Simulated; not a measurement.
# What PBE and HSE06 cost for Ga16As16H2S

The system is a slab of composition Ga16As16H2S. A run at the HSE06-D3(BJ) level (35 atoms, 2×2×1 k mesh) finished in 50 s, on one NVIDIA H100 GPU and 4 threads of an AMD EPYC 7R13 (Zen 3). Every run below took under a minute.

Cell: 35 atoms, edges of 7.995, 11.306 and 21.496 Å, angles of 90°. Single points, run with an electronic-structure code. Settings: a 2×2×1 k mesh; no spin polarisation. Hardware for each run: one NVIDIA H100 GPU and 4 threads of an AMD EPYC 7R13 (Zen 3).
- PBE-D3(BJ) (plane waves to 420 eV with PAW; also forces): 6.5 s; gap 0.54 eV, largest force 1.453 eV/Å
- RPBE (plane waves to 420 eV with PAW; also forces): 4.2 s; gap 0.59 eV, largest force 1.701 eV/Å
- r²SCAN+rVV10 (plane waves to 500 eV with PAW; also forces): 20 s; gap 0.73 eV, largest force 1.670 eV/Å
- HSE06-D3(BJ) (plane waves to 420 eV with PAW): 50 s; gap 1.14 eV

No ratio to PBE-D3(BJ) is drawn for r²SCAN+rVV10 or HSE06-D3(BJ), since the runs differ in settings. From PBE-D3(BJ) to HSE06-D3(BJ) the gap goes from 0.54 to 1.14 eV. The forces show that the atoms are well away from equilibrium.

Times are wall-clock times, each measured once on a shared host, where other jobs can slow it. Other jobs may have used the GPU too. The times of the program are those of a development build of December 2026. Gaps lie between the cell's highest filled and lowest empty level on the k mesh. Results belong to these settings; their convergence is not shown here.
